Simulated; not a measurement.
# FeAl3: results and run times by method

The system is a crystal of composition FeAl3. A run at the r²SCAN level (4 atoms, 12×12×8 k mesh) needed 53 s, on 1 thread of an Intel Xeon Gold 6455B (Sapphire Rapids). Every run below took under ten minutes.

Cell: 4 atoms, space group P4/mmm, edges of 3.180, 3.180 and 5.480 Å, angles of 90°, 13.85 Å³ per atom. Single points with forces, stress and populations, computed with an electronic-structure code. Settings: a 12×12×8 k mesh; spin-polarised. Each run used 1 thread of an Intel Xeon Gold 6455B (Sapphire Rapids).

| Method | Basis | Gap (eV) | Pressure (GPa) | Largest force (eV/Å) | Net moment (μB) | Wall time | Notes |
| --- | --- | --- | --- | --- | --- | --- | --- |
| PBE | PAW, 420 eV | none | 0.0 | 0.001 | 0.81 | 71 s | also bands on a path, DOS and Bader charges |
| r²SCAN | PAW, 500 eV | none | −2.3 | 0.061 | 0.96 | 53 s |  |

No cost ratio is given, since the runs differ in settings.

Starting cell: 4 atoms, space group P4/mmm, edges of 2.774, 2.774 and 7.592 Å, angles of 90°, 14.60 Å³ per atom. Relaxation of cell and atoms, run with an electronic-structure code. Further output: populations and fields on a grid. Settings: plane waves to 500 eV with PAW; a 16×16×6 k mesh; spin-polarised. r²SCAN took 5.5 min on 1 thread of a virtual AMD Turin (Zen 5). Result: relaxed volume 14.32 Å³/atom, no gap, net moment 2.11 μB.

The r²SCAN (single point) run was launched with `dft run input.yaml --threads 1 --pin off --max-ram 2560MiB --backend cpu --events-out ev --progress --plain --runs-dir out`.

Each time is the wall time of a single run on a shared host, where other jobs can slow it. The program was a development build of December 2026, and later builds may differ in speed. With spin, its times can include a search for a lower state. Some runs may not have reached the lowest state. Results belong to these settings; their convergence is not shown here.
